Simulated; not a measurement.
# The cost of calculations on CaHf7O15

The system is a periodic cell of composition CaHf7O15. A relaxation of cell and atoms at the r²SCAN level (23 atoms, 2×4×4 k mesh) finished in 5.6 min, on 8 threads of an Intel Xeon 6975P-C (Granite Rapids). Every run below took under ten minutes.

Starting cell: 23 atoms, space group P1, edges of 10.188, 5.151 and 5.276 Å, angles of 90°, 99.6° and 90°, 11.87 Å³ per atom. Relaxations of cell and atoms, computed with an electronic-structure code. Settings: a 2×4×4 k mesh; no spin polarisation.
- PBE (plane waves to 420 eV with PAW (an earlier set)): 2.8 min on 8 threads of an Intel Xeon at 2.7 GHz; relaxed volume 12.50 Å³/atom, gap 3.21 eV
- PBEsol (plane waves to 420 eV with PAW (an earlier set)): 3.1 min on 8 threads of an Intel Xeon at 2.7 GHz; relaxed volume 11.89 Å³/atom, gap 3.07 eV
- r²SCAN (plane waves to 500 eV with PAW (an earlier set)): 5.6 min on 8 threads of an Intel Xeon 6975P-C (Granite Rapids); relaxed volume 12.00 Å³/atom, gap 3.54 eV

No ratio to PBE is drawn for r²SCAN, since the runs differ in hardware and settings.

The r²SCAN run was launched with `dft run input.yaml --threads 8 --pin off --max-ram 24576MiB --backend cpu --events-out ev --progress --plain --runs-dir out`.

Each time is the wall time of a single run on a shared host, where other jobs can slow it. The program was a development build of December 2026, and later builds may differ in speed. Gaps are read on the k mesh, which can miss the band edges. The results hold for the settings shown, and need not be converged.
